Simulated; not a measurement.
# The cost of calculations on CH5InO

CH5InO has 8 atoms, and is taken here as neutral and with spin multiplicity 1. A run at the r²SCAN-D4/def2-SVP level (79 basis functions) needed 1.8 s, on 1 thread of an Arm Neoverse V2.

Neighbour distances: In–O 2.52 Å, C–O 1.42 Å, O–H 0.98 Å, C–H 1.09 Å. No bond of normal length joins CH4InO and H, which come within 1.86 Å. Single points, computed with an electronic-structure code. Each one ran with 1 thread of an Arm Neoverse V2.
- r²SCAN-D4 (def2-SVP, 79 functions; no search from other starts; core potential): 1.8 s; energy −306.34717 hartree
- HF (STO-3G, 42 functions): 0.36 s; energy −5796.89341 hartree

No cost ratio is given, since the runs differ in settings.

The r²SCAN-D4/def2-SVP run was launched with `dft run input.yaml --threads 1 --pin off --max-ram 2610MiB --events-out events.jsonl --progress --plain --runs-dir runs`.

Times are wall-clock times, each measured once on a host shared with other jobs, which makes it rough. The times of the program are those of a development build of December 2026. Unless noted, its times include a search for a lower state from other starts. The results hold for the settings shown, and need not be converged.
